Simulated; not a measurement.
# What r²SCAN and PBE0 cost for C8H14

C8H14 (SMILES CC1CC=CCCC1) has 22 atoms, and is taken here as neutral and with spin multiplicity 1. A run at the PBE0-D4/def2-TZVP level (332 basis functions) needed 17 s, on 2 threads of an AMD EPYC 7R43 (Zen 3).

Neighbour distances: C–C 1.32 to 1.54 Å, C–H 1.08 to 1.10 Å. Single points, run with an electronic-structure code. Each run used 2 threads of an AMD EPYC 7R43 (Zen 3).
- r²SCAN-D4 (def2-SVP, 182 functions; no search from other starts): 5.7 s; energy −312.84303 hartree, HOMO–LUMO gap 5.66 eV
- HF (STO-3G, 54 functions): 0.73 s; energy −307.40978 hartree

No ratio is drawn from the two times, since the runs differ in settings.

Another geometry was used too. Neighbour distances: C–C 1.34 to 1.54 Å, C–H 1.10 to 1.11 Å. Single point, run with an electronic-structure code. Settings: def2-TZVP (332 functions). PBE0-D4 took 17 s on 2 threads of an AMD EPYC 7R43 (Zen 3). Result: energy −313.00567 hartree.

The PBE0-D4/def2-TZVP run was launched with `dft run input.yaml --threads 2 --pin off --max-ram 5220MiB --events-out events.jsonl --progress --plain --runs-dir runs`.

Each time is the wall time of a single run on a host shared with other jobs, which makes it rough. The program was a development build of December 2026, and later builds may differ in speed. Unless noted, its times include a search for a lower state from other starts. Results belong to these settings; their convergence is not shown here.
